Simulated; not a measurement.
# Timings for Hf6PO16: PBE, HSE06 and more

The system is a supercell of composition Hf6PO16 with a charge of −3 per cell. A run at the HSE06 level (23 atoms, 1×1×1 shifted k mesh) finished in 10 s, on 8 threads of an AMD EPYC 9R45 (Zen 5), building on an earlier run. Every run below took under a minute.

Cell: 23 atoms, edges of 7.471, 6.784 and 7.336 Å, angles of 63.8°, 65.7° and 61.7°, 12.35 Å³ per atom. Single points with forces, computed with an electronic-structure code. Settings: a 1×1×1 shifted k mesh; no spin polarisation. Hardware for each run: 8 threads of an AMD EPYC 9R45 (Zen 5).
- PBE (plane waves to 550 eV with PAW (an earlier set)): 1.8 s; gap 4.44 eV, largest force 0.010 eV/Å
- r²SCAN (plane waves to 500 eV with PAW (an earlier set)): 2.3 s; gap 4.92 eV, largest force 0.566 eV/Å
- HSE06 (plane waves to 420 eV with PAW (an earlier set); started from an earlier run; also populations and analysis of states): 10 s; gap 6.06 eV, largest force 0.823 eV/Å

No ratio to PBE is drawn for r²SCAN or HSE06, since the runs differ in settings.

The HSE06 run was launched with `dft run input.yaml --threads 8 --pin off --max-ram 18841MiB --backend cpu --events-out ev --progress --plain --runs-dir out`.

Times are wall-clock times, each measured once on a shared host, where other jobs can slow it. The program was a development build of December 2026, and later builds may differ in speed. Gaps lie between the cell's highest filled and lowest empty level on the k mesh. The 1×1×1 mesh is coarse, and a denser one would cost more. The results hold for the settings shown, and need not be converged.
